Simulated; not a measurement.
How long does CCSD(T) take for C2H3NO?

C2H3NO has 7 atoms, and is taken here with a charge of +1 and with spin multiplicity 2. A run at the CCSD(T)/def2-TZVPP level (166 basis functions) needed 4.5 min, on 2 threads of an Arm Neoverse N1. Every run below took under five minutes.

Neighbour distances: C–O 1.20 Å, C–N 1.26 to 1.39 Å, C–H 1.09 to 1.11 Å. Single points, run with an electronic-structure code. Settings: unrestricted. Each one ran with 2 threads of an Arm Neoverse N1.

Method     Basis                       Energy (hartree)  Correlation energy (hartree)  Wall time  Notes
PBE-D4     def2-TZVPP (166 functions)  −207.44331        –                             6.0 s
r²SCAN-D4  def2-TZVPP (166 functions)  −207.56267        –                             13 s
B3LYP-D4   def2-TZVPP (166 functions)  −207.67744        –                             7.5 s
PBE0-D4    def2-TZVPP (166 functions)  −207.43274        –                             8.0 s
ωB97M-V    def2-TZVPP (166 functions)  −207.59134        –                             48 s
B2PLYP     def2-TZVPP (166 functions)  −207.50654        –                             19 s       4 frozen orbitals
MP2        def2-QZVPP (318 functions)  −207.24011        −0.71847                      1.7 min    4 frozen orbitals
CCSD(T)    def2-TZVPP (166 functions)  −207.25665        −0.74428                      4.5 min    4 frozen orbitals

No ratio to PBE-D4/def2-TZVPP is drawn for the higher levels, because of different settings or searches for a lower state. The T1 diagnostic reaches 0.059, so coupled cluster is less dependable here than usual.

The CCSD(T)/def2-TZVPP run was launched with:
    dft run in.yaml --threads 2 --pin off --events-out ev --progress --plain --max-ram 4352MiB

Each time is the wall time of a single run on a shared host, where other jobs can slow it. The program was a development build of December 2026, and later builds may differ in speed. Unless noted, its times include a search for a lower state from other starts. Results belong to these settings; their convergence is not shown here.
